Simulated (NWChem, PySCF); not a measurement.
# How long does CCSD(T) take for CAlF2N?

CAlF2N (SMILES N#[C][Al]([F])[F]) has 5 atoms, and is taken here as neutral and with spin multiplicity 1. A run at the CCSD(T)/def2-SVP level (74 basis functions) needed 21 s in PySCF, on 1 thread of an Intel Xeon at 2.5 GHz (Skylake/Cascade Lake).

Neighbour distances: Al–F 1.63 Å, Al–C 1.90 Å, C–N 1.15 Å. Single points, run with PySCF 2.14.0. Each run used 1 thread of an Intel Xeon at 2.5 GHz (Skylake/Cascade Lake).

| Method | Basis | Energy (hartree) | Correlation energy (hartree) | HOMO–LUMO gap (eV) | Dipole (D) | Wall time | Notes |
| --- | --- | --- | --- | --- | --- | --- | --- |
| HF | def2-SVP (74 functions) | −532.96199 | – | 14.79 | 1.61 | 7.8 s | also forces |
| B3LYP | 6-31G* (74 functions) | −535.10687 | – | 7.92 | 1.72 | 40 s | also forces |
| PBE0 | def2-SVP (74 functions) | −534.39182 | – | 8.58 | 1.59 | 32 s | also forces |
| MP2 | def2-SVP (74 functions) | −533.66234 | −0.70035 | – | – | 14 s | 9 frozen orbitals; also forces |
| CCSD(T) | def2-SVP (74 functions) | −533.68862 | −0.72663 | – | – | 21 s | 9 frozen orbitals |

With matching settings and hardware, MP2/def2-SVP took about 0.42 times as long as PBE0/def2-SVP. A ratio under one can come from fewer iterations or a quieter host. No ratio to PBE0/def2-SVP is drawn for CCSD(T)/def2-SVP, since the runs differ in settings. MP2/def2-SVP gives 96 % of the correlation energy of CCSD(T)/def2-SVP.

The geometry is the same as above. Single points, run with NWChem 7.3.0.

| Method | Basis | Energy (hartree) | Dipole (D) | Hardware |
| --- | --- | --- | --- | --- |
| SVWN5 | 6-31G* | −531.97397 | – | 1 thread, Intel Xeon 6975P-C (Granite Rapids) |
| r²SCAN-D3(BJ) | pcseg-1 (74 functions) | −534.88039 | 1.58 | 1 thread, Intel Xeon Platinum 8488C (Sapphire Rapids) |
| CAM-B3LYP-D3(BJ) | 6-31G* | −535.00649 | – | 1 thread, Intel Xeon 6975P-C (Granite Rapids) |

No ratio to SVWN5/6-31G* is drawn for r²SCAN-D3(BJ)/pcseg-1 or CAM-B3LYP-D3(BJ)/6-31G*, since the runs differ in hardware or settings.

The CCSD(T)/def2-SVP run was launched with `OMP_NUM_THREADS=1 python run.py`.

Each time is the wall time of a single run on a shared host, where other jobs can slow it. Results belong to these settings; their convergence is not shown here.
